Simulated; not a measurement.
# C2H6NaO2 at 2 levels of theory: results, times and hardware

C2H6NaO2 has 11 atoms, and is taken here with a charge of +1 and with spin multiplicity 1. A run at the r²SCAN-D4/def2-SVP level (101 basis functions) took 1.6 s, on 2 threads of an Arm Neoverse V2.

Neighbour distances include: Na–O 2.07 to 2.08 Å, Na–C 2.80 to 2.85 Å, C–O 1.38 Å, C–C 1.32 Å. Single points, computed with an electronic-structure code. Hardware for each run: 2 threads of an Arm Neoverse V2.
- r²SCAN-D4 (def2-SVP, 101 functions; no search from other starts): 1.6 s; energy −391.99966 hartree
- HF (STO-3G, 35 functions): 0.10 s; energy −385.77927 hartree

No ratio is drawn from the two times, since the runs differ in settings.

The r²SCAN-D4/def2-SVP run was launched with `dft run input.yaml --threads 2 --pin off --max-ram 4350MiB --events-out events.jsonl --progress --plain --runs-dir runs`.

Times are wall-clock times, each measured once on a host shared with other jobs, which makes it rough. The times of the program are those of a development build of December 2026. Unless noted, its times include a search for a lower state from other starts. The results hold for the settings shown, and need not be converged.
